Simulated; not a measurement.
# C4H4F6O at 11 levels of theory: results, times and hardware

C4H4F6O (SMILES FCC(F)(F)OC(F)C(F)F) has 15 atoms, and is taken here as neutral and with spin multiplicity 1. A run at the CCSD(T)/def2-TZVPP level (397 basis functions) took 24 s, on one NVIDIA H100 GPU and 4 threads of an AMD EPYC 7R13 (Zen 3). Every run below took under a minute.

Neighbour distances: C–F 1.34 to 1.36 Å, C–O 1.36 to 1.39 Å, C–C 1.51 to 1.52 Å, C–H 1.09 Å. Single points, run with an electronic-structure code. Each run used one NVIDIA H100 GPU and 4 threads of an AMD EPYC 7R13 (Zen 3).

| Method | Basis | Energy (hartree) | Correlation energy (hartree) | HOMO–LUMO gap (eV) | Dipole (D) | Wall time | Notes |
| --- | --- | --- | --- | --- | --- | --- | --- |
| BLYP-D4 | def2-TZVPP (397 functions) | −829.37363 | – | 8.20 | – | 2.5 s |  |
| revPBE-D4 | def2-TZVPP (397 functions) | −829.22772 | – | 8.21 | – | 3.0 s |  |
| B97M-V | def2-TZVPP (397 functions) | −829.23613 | – | 9.12 | – | 4.8 s |  |
| r²SCAN-D4 | def2-TZVPP (397 functions) | −829.11142 | – | 9.06 | 2.09 | 2.8 s | also forces |
| HSE06-D4 | def2-TZVPP (397 functions) | −828.62044 | – | 10.24 | – | 2.7 s |  |
| PBE0-D4 | def2-TZVPP (397 functions) | −828.65620 | – | 11.04 | – | 6.0 s |  |
| r²SCAN0-D4 | def2-TZVPP (397 functions) | −829.00201 | – | 11.67 | – | 3.2 s |  |
| B2PLYP | def2-TZVPP (397 functions) | −828.97414 | – | – | – | 5.5 s | 11 frozen orbitals |
| MP2 | def2-QZVPP (747 functions) | −828.25795 | −2.56697 | – | – | 4.9 s | 11 frozen orbitals |
| RPA@PBE | def2-TZVPP (397 functions) | −829.09442 | −3.57861 | – | – | 4.1 s | 11 frozen orbitals |
| CCSD(T) | def2-TZVPP (397 functions) | −828.12177 | −2.46631 | – | – | 24 s | 11 frozen orbitals |

No ratio to BLYP-D4/def2-TZVPP is drawn for the higher levels, because of different settings or a GPU on a shared host.

The CCSD(T)/def2-TZVPP run was launched with `dft run in.yaml --threads 4 --pin off --events-out ev --progress --plain --max-ram 66560MiB --backend cuda --devices 0, --max-vram 37GiB`.

Times are wall-clock times, each measured once on a shared host, where other jobs can slow it. Other jobs may have used the GPU too. The times of the program are those of a development build of December 2026. Unless noted, its times include a search for a lower state from other starts. The results hold for the settings shown, and need not be converged.
